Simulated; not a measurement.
Timings for C6H6Se: r²SCAN, CCSD(T) and more

C6H6Se (SMILES C=C1C=C[Se]C=C1) has 13 atoms, and is taken here as neutral and with spin multiplicity 1. A run at the CCSD(T)/def2-SVP level (146 basis functions) took 26 s, on 4 threads of an Intel Xeon Platinum 8175M (Skylake). Every run below took under a minute.

Neighbour distances: C–Se 1.89 Å, C–C 1.36 to 1.46 Å, C–H 1.10 Å. Single points, computed with an electronic-structure code. Each one ran with 4 threads of an Intel Xeon Platinum 8175M (Skylake).

Method   Basis                       Energy (hartree)  Correlation energy (hartree)  Wall time  Notes
MP2      def2-TZVPP (318 functions)  −2631.79136       −1.22442                      12 s       15 frozen orbitals
CCSD(T)  def2-SVP (146 functions)    −2631.12539       −1.11008                      26 s       15 frozen orbitals

No ratio is drawn from the two times, since the runs differ in settings.

Another geometry was used too. Neighbour distances: C–Se 1.88 Å, C–C 1.33 to 1.45 Å, C–H 1.08 Å. Single point, run with an electronic-structure code. Settings: def2-SVP (146 functions); no search from other starts. r²SCAN-D4 took 2.0 s on 4 threads of an Intel Xeon Platinum 8175M (Skylake). Result: energy −2633.14681 hartree.

The CCSD(T)/def2-SVP run was launched with:
    dft run input.yaml --threads 4 --pin off --max-ram 7830MiB --events-out events.jsonl --progress --plain --runs-dir runs

Times are wall-clock times, each measured once on a shared host, where other jobs can slow it. The program was a development build of December 2026, and later builds may differ in speed. Unless noted, its times include a search for a lower state from other starts. Results belong to these settings; their convergence is not shown here.
